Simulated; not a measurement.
# Cs2NaGaCl6 at 2 levels of theory: results, times and hardware

The system is a crystal of composition Cs2NaGaCl6. A run at the r²SCAN level (10 atoms, 4×4×4 k mesh) finished in 12 s, on 2 threads of an Arm Neoverse V2.

Cell: 10 atoms, space group Fm-3m, edges of 7.319 Å, angles of 60°, 27.73 Å³ per atom. Single points with forces, stress and bands on a path, computed with an electronic-structure code. Settings: a 4×4×4 k mesh; no spin polarisation. Hardware for each run: 2 threads of an Arm Neoverse V2.

| Method | Basis | Gap (eV) | Pressure (GPa) | Largest force (eV/Å) | Wall time |
| --- | --- | --- | --- | --- | --- |
| PBE | PAW, 420 eV | 2.82 | 1.3 | 0.125 | 5.0 s |
| r²SCAN | PAW, 500 eV | 3.39 | 0.0 | 0.000 | 12 s |

No ratio is drawn from the two times, since the runs differ in settings.

The r²SCAN run was launched with `dft run input.yaml --threads 2 --pin off --max-ram 3686MiB --backend cpu --events-out ev --progress --plain --runs-dir out`.

Times are wall-clock times, each measured once on a host shared with other jobs, which makes it rough. The times of the program are those of a development build of December 2026. Gaps are read on the k mesh, which can miss the band edges. Results belong to these settings; their convergence is not shown here.
